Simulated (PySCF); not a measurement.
# C4H3NO2: results and run times by method

C4H3NO2 (SMILES COC(=C=O)C#N) has 10 atoms, and is taken here as neutral and with spin multiplicity 1. An NMR calculation at the PBE0/pcSseg-1 level (134 basis functions) finished in 12 s in PySCF, on 1 thread of an Intel Xeon 6975P-C (Granite Rapids). Every run below took under a minute.

Neighbour distances: C–O 1.16 to 1.41 Å, C–N 1.15 Å, C–C 1.32 to 1.41 Å, C–H 1.09 Å. NMR calculations, computed with PySCF 2.14.0 (with in-house routines). Settings: pcSseg-1 (134 functions); density fitting. Each run used 1 thread of an Intel Xeon 6975P-C (Granite Rapids).
- OPBE (continuum solvent, chloroform): 8.8 s; mean C shielding 64.2 ppm, mean H shielding 27.84 ppm, HOMO–LUMO gap 1.90 eV
- PBE0 (also field gradients, a triplet excitation and fields on a grid): 12 s; mean C shielding 62.8 ppm, mean H shielding 27.98 ppm, HOMO–LUMO gap 4.20 eV

No cost ratio is given, since the runs differ in settings.

Times are wall-clock times, each measured once on a shared host, where other jobs can slow it. Results belong to these settings; their convergence is not shown here.
